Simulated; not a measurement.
Li8Nb7WO24: results and run times by method

The system is a supercell of composition Li8Nb7WO24 with a charge of −1 per cell. A run at the HSE06 level (40 atoms, 1×1×1 shifted k mesh) needed 24 s, on 8 threads of an AMD EPYC 9R45 (Zen 5), building on an earlier run. Every run below took under a minute.

Cell: 40 atoms, edges of 5.550, 11.101 and 11.101 Å, angles of 55.7°, 10.90 Å³ per atom. Single points with forces, run with an electronic-structure code. Settings: a 1×1×1 shifted k mesh; no spin polarisation. Each run used 8 threads of an AMD EPYC 9R45 (Zen 5).

Method  Basis                         Gap (eV)  Largest force (eV/Å)  Wall time  Notes
PBE     PAW (an earlier set), 550 eV  0.28      0.020                 2.7 s
r²SCAN  PAW (an earlier set), 500 eV  0.37      0.304                 3.4 s
HSE06   PAW (an earlier set), 420 eV  0.88      0.523                 24 s       started from an earlier run; also populations and analysis of states

No ratio to PBE is drawn for r²SCAN or HSE06, since the runs differ in settings. At one k point in this cell, the results of HSE06 may be off.

The HSE06 run was launched with:
    dft run input.yaml --threads 8 --pin off --max-ram 18841MiB --backend cpu --events-out ev --progress --plain --runs-dir out

Each time is the wall time of a single run on a shared host, where other jobs can slow it. The program was a development build of December 2026, and later builds may differ in speed. Gaps lie between the cell's highest filled and lowest empty level on the k mesh. The 1×1×1 mesh is coarse, and a denser one would cost more. Results belong to these settings; their convergence is not shown here.
